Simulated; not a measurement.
# Al2SiH5F: results and run times by method

Al2SiH5F has 9 atoms, and is taken here as neutral and with spin multiplicity 1. A run at the r²SCAN-D4/def2-SVP level (93 basis functions) took 3.6 s, on 1 thread of an Intel Xeon at 2.5 GHz (Skylake/Cascade Lake).

Neighbour distances include: Al–Si 2.66 to 2.86 Å, Al–Al 2.54 Å, Al–F 1.68 Å, Si–H 1.51 Å. Single points, computed with an electronic-structure code. Each run used 1 thread of an Intel Xeon at 2.5 GHz (Skylake/Cascade Lake).

| Method | Basis | Energy (hartree) | Wall time | Notes |
| --- | --- | --- | --- | --- |
| r²SCAN-D4 | def2-SVP (93 functions) | −876.70968 | 3.6 s | no search from other starts |
| HF | STO-3G (37 functions) | −864.43717 | 0.59 s |  |

No ratio is drawn from the two times, since the runs differ in settings.

The r²SCAN-D4/def2-SVP run was launched with `dft run input.yaml --threads 1 --pin off --max-ram 2610MiB --events-out events.jsonl --progress --plain --runs-dir runs`.

Each time is the wall time of a single run on a shared host, where other jobs can slow it. The program was a development build of December 2026, and later builds may differ in speed. Unless noted, its times include a search for a lower state from other starts. The results hold for the settings shown, and need not be converged.
